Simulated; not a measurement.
# What r²SCAN and BHLYP cost for CBFO

CBFO (SMILES O=C=BF) has 4 atoms, and is taken here as neutral and with spin multiplicity 1. A geometry optimisation at the BHLYP-D4/def2-SVP level (56 basis functions) finished in 28 s, on 1 thread of an Arm Neoverse V2. Every run below took under a minute.

Neighbour distances: C–O 1.18 Å, B–F 1.30 Å, B–C 1.45 Å. Single points, run with an electronic-structure code. Hardware for each run: 2 threads of an Arm Neoverse V2.
- r²SCAN-D4 (def2-SVP, 56 functions; no search from other starts): 0.56 s; energy −237.65335 hartree
- HF (STO-3G, 20 functions): 0.06 s; energy −233.55269 hartree

No ratio is drawn from the two times, since the runs differ in settings.

Neighbour distances at the start: C–O 1.18 Å, B–F 1.30 Å, B–C 1.44 Å. Geometry optimisation, run with an electronic-structure code. Settings: def2-SVP (56 functions); no search from other starts. BHLYP-D4 took 28 s on 1 thread of an Arm Neoverse V2. Result: energy −237.68457 hartree, dipole 1.15 D.

The BHLYP-D4/def2-SVP run was launched with `dft run input.yaml --threads 1 --pin off --max-ram 2048MiB --backend cpu --events-out ev --progress --plain --runs-dir out`.

Each time is the wall time of a single run on a shared host, where other jobs can slow it. The program was a development build of December 2026, and later builds may differ in speed. Unless noted, its times include a search for a lower state from other starts. The results hold for the settings shown, and need not be converged.
